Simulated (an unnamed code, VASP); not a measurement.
# The cost of calculations on TiO

The system is a crystal of composition TiO.

Cell: 2 atoms, space group F-43m, edges of 3.492 Å, angles of 60°, 15.06 Å³ per atom. Single points with forces and stress, run with the unnamed code.

| Method | Basis | k mesh | Gap (eV) | Pressure (GPa) | Net moment (μB) | Notes |
| --- | --- | --- | --- | --- | --- | --- |
| PBE | PAW, 420 eV | 9×9×9 | none | −21.5 | – | no spin polarisation; also fields on a grid |
| r²SCAN | PAW, 500 eV | 7×7×7 | none | −17.2 | 1.99 | spin-polarised; also populations |
| HF | PAW, 420 eV | 5×5×5 | 5.57 | −29.6 | – | no spin polarisation |
| B3LYP | PAW, 420 eV | 5×5×5 | none | −22.7 | – | no spin polarisation |
| PBE0 | PAW, 420 eV | 5×5×5 | 0.79 | −26.2 | – | no spin polarisation |
| PBEsol0 | PAW, 420 eV | 5×5×5 | none | −30.5 | – | no spin polarisation |

No ratio to PBE is drawn for the higher levels, since the runs differ in hardware and settings.

The cell is the same as above. Single points, run with VASP 6.6.1.

| Method | Basis | k mesh | Gap (eV) | Pressure (GPa) | Net moment (μB) | Wall time | Hardware | Notes |
| --- | --- | --- | --- | --- | --- | --- | --- | --- |
| PBE | PAW (O, Ti_sv), 600 eV | 9×9×9 | none | −21.4 | – | 25 s | 1 MPI rank, AMD EPYC (Zen 3) | no spin polarisation; also fields on a grid |
| r²SCAN | PAW (O, Ti_sv), 660 eV | 7×7×7 | none | −23.7 | 0.57 | 2.6 min | 1 MPI rank, Intel Xeon (Emerald Rapids) | spin-polarised; also populations |
| HF | PAW (O, Ti_sv), 520 eV | 5×5×5 | 5.68 | −29.6 | – | 16 min | 1 MPI rank, Intel Xeon | no spin polarisation |
| HSE06 | PAW (O, Ti_sv), 520 eV | 5×5×5 | 0.09 | −25.9 | – | 8.4 min | 1 MPI rank, Intel Xeon (Emerald Rapids) | no spin polarisation |

No ratio to PBE is drawn for r²SCAN or HSE06, since the runs differ in hardware and settings. The times of r²SCAN, HF and HSE06 include a first step with PBE, which took 33 s, 9.3 s and 4.9 s.

Starting cell: 2 atoms, space group F-43m, edges of 3.156 Å, angles of 60°, 11.11 Å³ per atom. Relaxations of cell and atoms, computed with VASP 6.6.1. Settings: an 8×8×8 k mesh.

| Method | Basis | Relaxed volume (Å³/atom) | Gap (eV) | Wall time | Hardware | Notes |
| --- | --- | --- | --- | --- | --- | --- |
| PBEsol | PAW (O, Ti_sv), 600 eV | 12.06 | none | 96 s | 1 MPI rank, Intel Xeon Platinum 8259CL (Cascade Lake) | spin-polarised; also populations |
| r²SCAN+U | PAW (O, Ti_sv), 660 eV | 12.89 | none | 3.9 min | 1 MPI rank, Intel Xeon | U = 4 eV on Ti; no spin polarisation |

No cost ratio is given, since the runs differ in hardware and settings. The time of r²SCAN+U includes a first relaxation with PBE, which took 70 s.

Starting cell: 2 atoms, space group F-43m, edges of 3.492 Å, angles of 60°, 15.06 Å³ per atom. Relaxations of cell and atoms, computed with VASP 6.6.1. Settings: plane waves to 600 eV with PAW (O, Ti_sv); no spin polarisation.

| Method | k mesh | Relaxed volume (Å³/atom) | Gap (eV) | Wall time | Hardware |
| --- | --- | --- | --- | --- | --- |
| PBEsol | 9×9×9 | 12.04 | none | 47 s | 1 MPI rank, Intel Xeon Platinum 8481C (Sapphire Rapids) |
| HSE06 | 5×5×5 | 12.14 | none | 91 min | 1 MPI rank, Intel Xeon |

No cost ratio is given, since the runs differ in hardware and settings. The time of HSE06 includes a first relaxation with PBE, which took 24 s.

Each step of the HSE06 (relaxation) run was launched with `mpirun -np 1 vasp_std > vasp.out`.

Each time is the wall time of a single run on a host shared with other jobs, which makes it rough. The unnamed code was a development build of December 2026. Gaps are read on the k mesh, which can miss the band edges. Results belong to these settings; their convergence is not shown here.
